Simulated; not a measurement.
# SnSi2H5OF at 2 levels of theory: results, times and hardware

SnSi2H5OF has 10 atoms, and is taken here as neutral and with spin multiplicity 3, which need not be its ground state. A run at the PBE0/def2-SVPD level (166 basis functions) finished in 13 s, on 2 threads of an Intel Xeon Platinum 8259CL (Cascade Lake). Every run below took under a minute.

Neighbour distances include: Sn–Si 2.71 Å, Si–F 1.67 Å, Si–O 1.63 to 1.72 Å, Sn–H 1.80 Å. Single point, computed with an electronic-structure code. Settings: def2-SVPD (166 functions); unrestricted; core potential. PBE0 took 13 s on 2 threads of an Intel Xeon Platinum 8259CL (Cascade Lake). Result: energy −970.67988 hartree.

Another geometry was used too. Neighbour distances include: Sn–Si 2.56 Å, Si–F 1.60 Å, Si–O 1.60 to 1.70 Å, Sn–H 1.81 Å. Single point, run with an electronic-structure code. Settings: def2-SVP (115 functions); unrestricted; no search from other starts; core potential. r²SCAN-D4 took 5.4 s on 2 threads of an Intel Xeon Platinum 8259CL (Cascade Lake). Result: energy −971.00564 hartree.

The PBE0/def2-SVPD run was launched with `dft run input.yaml --threads 2 --pin off --max-ram 4350MiB --events-out events.jsonl --progress --plain --runs-dir runs`.

Each time is the wall time of a single run on a host shared with other jobs, which makes it rough. The program was a development build of December 2026, and later builds may differ in speed. Unless noted, its times include a search for a lower state from other starts. The results hold for the settings shown, and need not be converged.
